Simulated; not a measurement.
# Ge5 at 3 levels of theory: results, times and hardware

Ge5 has 5 atoms, and is taken here with a charge of −1 and with spin multiplicity 2. A run at the PBE0-D4/def2-TZVPD level (270 basis functions) needed 20 s, on 4 threads of an Intel Xeon Platinum 8488C (Sapphire Rapids).

Neighbour distances: Ge–Ge 2.47 Å. Single points, run with an electronic-structure code. Settings: def2-TZVPD (270 functions); unrestricted; no search from other starts. Hardware for each run: 4 threads of an Intel Xeon Platinum 8488C (Sapphire Rapids).
- PBE-D4 (started from an earlier run): 7.0 s; energy −10383.62958 hartree
- r²SCAN-D4 (started from an earlier run): 14 s; energy −10385.12182 hartree
- PBE0-D4: 20 s; energy −10383.86797 hartree

No ratio to PBE-D4 is drawn for r²SCAN-D4 or PBE0-D4, because of different settings or a start from an earlier run. The highest filled level lies above zero in at least one run, where the extra charge is then held only by the finite basis.

The PBE0-D4 run was launched with `dft run in.yaml --threads 4 --pin off --events-out ev --progress --plain --max-ram 4787MiB`.

Each time is the wall time of a single run on a shared host, where other jobs can slow it. The program was a development build of December 2026, and later builds may differ in speed. Results belong to these settings; their convergence is not shown here.
